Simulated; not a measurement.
# What HF and r²SCAN cost for CH4F2N2

CH4F2N2 (SMILES F.F.N=C=N) has 9 atoms, and is taken here as neutral and with spin multiplicity 1. A run at the r²SCAN-D4/def2-SVP level (90 basis functions) finished in 2.2 s, on 1 thread of an Arm Neoverse V1.

Neighbour distances: C–N 1.20 Å, F–H 0.95 to 0.96 Å, N–H 1.00 Å. No bond of normal length joins CH2N2, HF and HF, which come within 1.66 Å. Single points, run with an electronic-structure code. Each run used 1 thread of an Arm Neoverse V1.
- r²SCAN-D4 (def2-SVP, 90 functions; no search from other starts): 2.2 s; energy −349.23073 hartree
- HF (STO-3G, 29 functions): 0.16 s; energy −343.08768 hartree

No cost ratio is given, since the runs differ in settings.

The r²SCAN-D4/def2-SVP run was launched with `dft run input.yaml --threads 1 --pin off --max-ram 2610MiB --events-out events.jsonl --progress --plain --runs-dir runs`.

Times are wall-clock times, each measured once on a host shared with other jobs, which makes it rough. The program was a development build of December 2026, and later builds may differ in speed. Unless noted, its times include a search for a lower state from other starts. Results belong to these settings; their convergence is not shown here.
